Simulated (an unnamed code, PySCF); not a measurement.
# C4H9Br: results and run times by method

C4H9Br (SMILES CCCCBr) has 14 atoms, and is taken here as neutral and with spin multiplicity 1. A run at the CCSD(T)/def2-TZVPP level (298 basis functions) needed 12 s in the unnamed code, on one NVIDIA H100 GPU and 2 threads of an AMD EPYC 7R13 (Zen 3).

Neighbour distances: C–Br 1.95 Å, C–C 1.51 to 1.52 Å, C–H 1.09 to 1.10 Å. Single points, run with the unnamed code. Each run used one NVIDIA H100 GPU and 2 threads of an AMD EPYC 7R13 (Zen 3).

| Method | Basis | Energy (hartree) | Correlation energy (hartree) | HOMO–LUMO gap (eV) | Dipole (D) | Wall time | Notes |
| --- | --- | --- | --- | --- | --- | --- | --- |
| LDA | def2-TZVPP (298 functions) | −2726.99742 | – | 5.55 | – | 5.5 s |  |
| BLYP-D4 | def2-TZVPP (298 functions) | −2732.01294 | – | 5.57 | – | 7.0 s |  |
| B97M-V | def2-TZVPP (298 functions) | −2731.60958 | – | 6.36 | – | 5.5 s |  |
| r²SCAN-D4 | def2-TZVPP (298 functions) | −2731.95241 | – | 6.22 | 2.17 | 6.0 s | also forces |
| HSE06-D4 | def2-TZVPP (298 functions) | −2731.57454 | – | 7.18 | – | 6.0 s |  |
| PBE0-D4 | def2-TZVPP (298 functions) | −2731.58100 | – | 7.97 | – | 4.6 s |  |
| r²SCANh-D4 | def2-TZVPP (298 functions) | −2731.94755 | – | 7.07 | – | 5.5 s |  |
| B2PLYP | def2-TZVPP (298 functions) | −2731.52793 | – | – | – | 4.7 s | 13 frozen orbitals |
| MP2 | def2-QZVPP (587 functions) | −2730.59625 | −1.34497 | – | – | 8.0 s | 13 frozen orbitals |
| RPA@PBE | def2-TZVPP (298 functions) | −2730.74642 | −1.60414 | – | – | 11 s | 13 frozen orbitals |
| CCSD(T) | def2-TZVPP (298 functions) | −2730.26663 | −1.07213 | – | – | 12 s | 13 frozen orbitals |

No ratio to LDA/def2-TZVPP is drawn for the higher levels, because of different settings or a GPU on a shared host.

Neighbour distances: C–Br 1.95 Å, C–C 1.51 to 1.52 Å, C–H 1.09 to 1.10 Å. Single points, run with PySCF 2.14.0. Each one ran with 1 thread of an Intel Xeon at 2.5 GHz (Skylake/Cascade Lake).

| Method | Basis | Energy (hartree) | Correlation energy (hartree) | HOMO–LUMO gap (eV) | Dipole (D) | Notes |
| --- | --- | --- | --- | --- | --- | --- |
| SVWN5 | def2-SVP (133 functions) | −2726.52517 | – | 5.62 | 1.89 | also forces |
| HF | def2-SVP (133 functions) | −2728.70727 | – | 14.94 | 2.23 | also forces |
| PBE0 | def2-SVP (133 functions) | −2731.08907 | – | 8.11 | 1.99 | also forces |
| MP2 | 6-311G** (170 functions) | −2730.01803 | −0.88982 | – | – | 13 frozen orbitals; also forces |
| CCSD | 3-21G (76 functions) | −2716.36173 | −0.45836 | – | – | 13 frozen orbitals |

The CCSD(T)/def2-TZVPP run was launched with `dft run in.yaml --threads 2 --pin off --events-out ev --progress --plain --max-ram 32768MiB --backend cuda --devices 0, --max-vram 18GiB`.

Times are wall-clock times, each measured once on a host shared with other jobs, which makes it rough. Other jobs may have used the GPU too. The unnamed code was a development build of December 2026, and later builds may differ in speed. Unless noted, its times include a search for a lower state from other starts. Results belong to these settings; their convergence is not shown here.
